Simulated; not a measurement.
# How long does PBE0 take for LiSi2H4?

LiSi2H4 (SMILES [Li][SiH+][SiH3]) has 7 atoms, and is taken here with a charge of +1 and with spin multiplicity 3, which need not be its ground state. A run at the PBE0/def2-TZVPD level (139 basis functions) took 8.1 s, on 1 thread of an Arm Neoverse V1. Every run below took under ten seconds.

Neighbour distances: Si–Si 2.38 Å, Li–Si 2.62 Å, Si–H 1.49 to 1.52 Å. Single point, computed with an electronic-structure code. Settings: def2-TZVPD (139 functions); unrestricted. PBE0 took 8.1 s on 1 thread of an Arm Neoverse V1. Result: energy −588.33233 hartree.

Another geometry was used too. Neighbour distances: Si–Si 2.37 Å, Li–Si 2.63 Å, Si–H 1.47 to 1.49 Å. Single point, run with an electronic-structure code. Settings: def2-SVP (65 functions); unrestricted; no search from other starts. r²SCAN-D4 took 3.9 s on 1 thread of an Arm Neoverse V1. Result: energy −588.33190 hartree.

The PBE0/def2-TZVPD run was launched with `dft run input.yaml --threads 1 --pin off --max-ram 2610MiB --events-out events.jsonl --progress --plain --runs-dir runs`.

Times are wall-clock times, each measured once on a host shared with other jobs, which makes it rough. The program was a development build of December 2026, and later builds may differ in speed. Unless noted, its times include a search for a lower state from other starts. Results belong to these settings; their convergence is not shown here.
